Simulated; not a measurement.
What r²SCAN and CCSD(T) cost for InSiH7O4

InSiH7O4 (SMILES [OH][InH2-][OH+][SiH](O)O) has 13 atoms, and is taken here as neutral and with spin multiplicity 1. A run at the CCSD(T)/def2-SVP level (135 basis functions) needed 58 s, on 2 threads of an Arm Neoverse V2. Every run below took under a minute.

Neighbour distances include: In–O 2.08 to 2.33 Å, Si–O 1.61 to 1.73 Å, In–H 1.71 to 1.73 Å, Si–H 1.48 Å. Single points, computed with an electronic-structure code. Settings: core potential. Each one ran with 2 threads of an Arm Neoverse V2.

Method   Basis                       Energy (hartree)  Correlation energy (hartree)  Wall time  Notes
MP2      def2-TZVPP (314 functions)  −783.40552        −1.40308                      16 s       13 frozen orbitals
CCSD(T)  def2-SVP (135 functions)    −782.51444        −1.02117                      58 s       13 frozen orbitals

No ratio is drawn from the two times, since the runs differ in settings.

Another geometry was used too. Neighbour distances include: In–O 1.99 to 2.35 Å, Si–O 1.60 to 1.67 Å, In–H 1.68 to 1.69 Å, Si–H 1.46 Å. Single point, run with an electronic-structure code. Settings: def2-SVP (135 functions); no search from other starts; core potential. r²SCAN-D4 took 3.9 s on 2 threads of an Arm Neoverse V2. Result: energy −784.44532 hartree, HOMO–LUMO gap 5.97 eV.

The CCSD(T)/def2-SVP run was launched with:
    dft run input.yaml --threads 2 --pin off --max-ram 6090MiB --events-out events.jsonl --progress --plain --runs-dir runs

Times are wall-clock times, each measured once on a host shared with other jobs, which makes it rough. The program was a development build of December 2026, and later builds may differ in speed. Unless noted, its times include a search for a lower state from other starts. The results hold for the settings shown, and need not be converged.
